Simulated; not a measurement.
# Timings for Hg3: PBE, PBE0 and more

Hg3 has 3 atoms, and is taken here as neutral and with spin multiplicity 3, which need not be its ground state. A run at the PBE0/def2-TZVPD level (138 basis functions) took 8.0 s, on 4 threads of an Arm Neoverse V2.

Neighbour distances: Hg–Hg 3.08 Å. Single points, run with an electronic-structure code. Settings: def2-TZVPD (138 functions); unrestricted; no search from other starts; core potential. Each run used 4 threads of an Arm Neoverse V2.
- PBE (started from an earlier run): 4.5 s; energy −460.52646 hartree
- r²SCAN (started from an earlier run): 13 s; energy −460.61591 hartree
- PBE0: 8.0 s; energy −460.40258 hartree

No ratio to PBE is drawn for r²SCAN or PBE0, because of different settings or a start from an earlier run.

The PBE0 run was launched with `dft run in.yaml --threads 4 --pin off --events-out ev --progress --plain --max-ram 3916MiB`.

Each time is the wall time of a single run on a host shared with other jobs, which makes it rough. The program was a development build of December 2026, and later builds may differ in speed. The results hold for the settings shown, and need not be converged.
